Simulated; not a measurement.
# Timings for Mg2ZnO3: PBE and r²SCAN

The system is a crystal of composition Mg2ZnO3. A run at the r²SCAN level (12 atoms, 6×6×6 k mesh) finished in 88 s, on 1 thread of an Intel Xeon Platinum 8259CL (Cascade Lake). Every run below took under five minutes.

Cell: 12 atoms, space group Cmc2_1, edges of 5.705, 5.705 and 5.208 Å, angles of 90°, 90° and 60°, 12.23 Å³ per atom. Single points, run with an electronic-structure code. Settings: a 6×6×6 k mesh; no spin polarisation. Each run used 1 thread of an Intel Xeon Platinum 8259CL (Cascade Lake).
- PBE (plane waves to 420 eV with PAW; started from an earlier run; also bands on a path): 1.8 min; gap 2.50 eV
- r²SCAN (plane waves to 500 eV with PAW; also forces and stress): 88 s; gap 3.05 eV, pressure −4.4 GPa, largest force 0.091 eV/Å

No cost ratio is given, since the runs differ in settings.

The r²SCAN run was launched with `dft run input.yaml --threads 1 --pin off --max-ram 2560MiB --backend cpu --events-out ev --progress --plain --runs-dir out`.

Each time is the wall time of a single run on a shared host, where other jobs can slow it. The program was a development build of December 2026, and later builds may differ in speed. Gaps are read on the k mesh, which can miss the band edges. The results hold for the settings shown, and need not be converged.
